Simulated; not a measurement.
# BSiHF4 at 2 levels of theory: results, times and hardware

BSiHF4 has 7 atoms, and is taken here as neutral and with spin multiplicity 3, which need not be its ground state. A run at the MP2/6-31++G** level (118 basis functions) needed 7.5 s, on 4 threads of an Arm Neoverse V2. Every run below took under ten seconds.

Neighbour distances: Si–F 1.33 to 1.76 Å, B–Si 1.96 Å, B–F 1.74 Å. No bond of normal length joins BSiF4 and H, which come within 1.52 Å. The geometry need not be a minimum. Single point with forces, run with an electronic-structure code. Settings: 6-31G* (90 functions); unrestricted; scalar-relativistic. r²SCANh took 4.2 s on 4 threads of an Arm Neoverse V2. Result: energy −714.83581 hartree, dipole 1.05 D.

Another geometry was used too. Neighbour distances: Si–F 1.66 to 1.99 Å, B–Si 2.00 Å, B–F 1.13 Å, B–H 1.41 Å. The geometry need not be a minimum. Single point with forces, computed with an electronic-structure code. Settings: 6-31++G** (118 functions); unrestricted. MP2 (10 frozen orbitals) took 7.5 s on 4 threads of an Arm Neoverse V2. Result: energy −712.76062 hartree, correlation energy −0.87719 hartree.

The MP2/6-31++G** run was launched with `dft run in.yaml --threads 4 --pin off --events-out ev --progress --plain --max-ram 10444MiB`.

Each time is the wall time of a single run on a host shared with other jobs, which makes it rough. The program was a development build of December 2026, and later builds may differ in speed. Unless noted, its times include a search for a lower state from other starts. The results hold for the settings shown, and need not be converged.
